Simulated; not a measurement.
# SnSi2NH at 3 levels of theory: results, times and hardware

SnSi2NH (SMILES [NH+]1=[Si]=[Sn]=[Si-]1) has 5 atoms, and is taken here as neutral and with spin multiplicity 1. A run at the CCSD(T)/def2-TZVP level (161 basis functions) finished in 15 s, on 2 threads of an Intel Xeon 6975P-C (Granite Rapids).

Neighbour distances: Sn–Si 2.64 Å, Si–N 1.80 Å, N–H 1.02 Å. Single points, computed with an electronic-structure code. Settings: core potential. Hardware for each run: 2 threads of an Intel Xeon 6975P-C (Granite Rapids).

| Method | Basis | Energy (hartree) | Correlation energy (hartree) | HOMO–LUMO gap (eV) | Dipole (D) | Wall time | Notes |
| --- | --- | --- | --- | --- | --- | --- | --- |
| PBE0 | def2-TZVPD (188 functions) | −848.36797 | – | 2.97 | 0.89 | 4.8 s | also forces |
| CCSD(T) | def2-TZVP (161 functions) | −847.01708 | −0.77008 | – | – | 15 s | 15 frozen orbitals |

No cost ratio is given, since the runs differ in settings.

Another geometry was used too. Neighbour distances: Sn–Si 2.56 to 2.57 Å, Si–N 1.76 Å, N–H 1.01 Å. Single point, run with an electronic-structure code. Settings: def2-SVP (81 functions); no search from other starts; core potential. r²SCAN-D4 took 0.97 s on 2 threads of an Intel Xeon 6975P-C (Granite Rapids). Result: energy −848.39065 hartree, HOMO–LUMO gap 1.53 eV.

The CCSD(T)/def2-TZVP run was launched with `dft run input.yaml --threads 2 --pin off --max-ram 4350MiB --events-out events.jsonl --progress --plain --runs-dir runs`.

Each time is the wall time of a single run on a host shared with other jobs, which makes it rough. The times of the program are those of a development build of December 2026. Unless noted, its times include a search for a lower state from other starts. Results belong to these settings; their convergence is not shown here.
